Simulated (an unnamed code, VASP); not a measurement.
# How long does HSE06 take for NaNbO3?

The system is a crystal of composition NaNbO3. A run at the HSE06 level (5 atoms, 4×4×4 k mesh) needed 12 s in the unnamed code, on one NVIDIA H100 GPU and 2 threads of an AMD EPYC 7R13 (Zen 3).

Cell: 5 atoms, space group Pm-3m, edges of 3.948 Å, angles of 90°, 12.31 Å³ per atom. Single points with forces, stress and bands on a path, computed with the unnamed code. Settings: no spin polarisation.

| Method | Basis | k mesh | Gap (eV) | Pressure (GPa) | Wall time | Hardware | Notes |
| --- | --- | --- | --- | --- | --- | --- | --- |
| PBE | PAW, 420 eV | 6×6×6 | 1.70 | 4.0 | 1.6 s | 4 threads, Arm Neoverse N1 |  |
| r²SCAN | PAW, 500 eV | 6×6×6 | 2.09 | 0.0 | 3.5 s | 4 threads, Arm Neoverse N1 | also fields on a grid |
| HF | PAW, 420 eV | 4×4×4 | 11.22 | −4.5 | 66 s | 1 × NVIDIA H100 + 2 threads, AMD EPYC 7R13 (Zen 3) | also fields on a grid |
| HSE06 | PAW, 420 eV | 4×4×4 | 2.96 | −2.4 | 12 s | 1 × NVIDIA H100 + 2 threads, AMD EPYC 7R13 (Zen 3) |  |
| PBE0 | PAW, 420 eV | 4×4×4 | 3.70 | −2.5 | 52 s | 1 × NVIDIA H100 + 2 threads, AMD EPYC 7R13 (Zen 3) |  |

No ratio to PBE is drawn for r²SCAN, HSE06 or PBE0, since the runs differ in hardware or settings. A busy host probably lengthened the run of HF.

Starting cell: 5 atoms, space group Pm-3m, edges of 3.976 Å, angles of 90°, 12.57 Å³ per atom. Relaxations of cell and atoms, run with VASP 6.6.1. Settings: a 6×6×6 k mesh; no spin polarisation.

| Method | Basis | Relaxed volume (Å³/atom) | Gap (eV) |
| --- | --- | --- | --- |
| LDA | PAW (Na_pv, Nb_sv, O), 600 eV | 11.98 | 1.63 |
| r²SCAN | PAW (Na_pv, Nb_sv, O), 660 eV | 12.28 | 2.07 |

Each step of the r²SCAN (VASP) run was launched with `mpirun -np 1 vasp_std > vasp.out`.

Each time is the wall time of a single run on a host shared with other jobs, which makes it rough. Other jobs may have used the GPU too. The unnamed code was a development build of December 2026, and later builds may differ in speed. Gaps are read on the k mesh, which can miss the band edges. Results belong to these settings; their convergence is not shown here.
